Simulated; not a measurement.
# How long does CCSD(T) take for CH4FS?

CH4FS has 7 atoms, and is taken here as neutral and with spin multiplicity 2. A run at the CCSD(T)/def2-TZVPP level (160 basis functions) needed 79 s, on 4 threads of an Arm Neoverse N1. Every run below took under five minutes.

Neighbour distances: C–F 1.38 Å, S–H 1.35 Å, C–H 1.09 Å. No bond of normal length joins CH3F and HS, which come within 2.26 Å. Single points, computed with an electronic-structure code. Settings: unrestricted. Each one ran with 4 threads of an Arm Neoverse N1.

| Method | Basis | Energy (hartree) | Correlation energy (hartree) | Wall time | Notes |
| --- | --- | --- | --- | --- | --- |
| BLYP-D4 | def2-TZVPP (160 functions) | −538.53245 | – | 8.5 s |  |
| PBE-D4 | def2-TZVPP (160 functions) | −538.23184 | – | 8.5 s |  |
| B97M-V | def2-TZVPP (160 functions) | −538.41620 | – | 35 s |  |
| r²SCAN-D4 | def2-TZVPP (160 functions) | −538.46150 | – | 25 s |  |
| HF | STO-3G (23 functions) | −530.87896 | – | 0.25 s |  |
| B3LYP-D4 | def2-TZVPP (160 functions) | −538.58938 | – | 11 s |  |
| PBE0-D4 | def2-TZVPP (160 functions) | −538.27309 | – | 7.5 s |  |
| ωB97M-V | def2-TZVPP (160 functions) | −538.47808 | – | 25 s |  |
| B2PLYP | def2-TZVPP (160 functions) | −538.33949 | – | 10 s | 7 frozen orbitals |
| MP2 | def2-QZVPP (304 functions) | −537.85673 | −0.63681 | 33 s | 7 frozen orbitals |
| RPA@PBE | def2-TZVPP (160 functions) | −538.15189 | −0.98439 | 19 s | 7 frozen orbitals |
| CCSD(T) | def2-TZVPP (160 functions) | −537.84943 | −0.64741 | 79 s | 7 frozen orbitals |

No ratio to PBE-D4/def2-TZVPP is drawn for the higher levels, because of different settings or searches for a lower state.

The CCSD(T)/def2-TZVPP run was launched with `dft run in.yaml --threads 4 --pin off --events-out ev --progress --plain --max-ram 9574MiB`.

Each time is the wall time of a single run on a shared host, where other jobs can slow it. The times of the program are those of a development build of December 2026. Unless noted, its times include a search for a lower state from other starts. The results hold for the settings shown, and need not be converged.
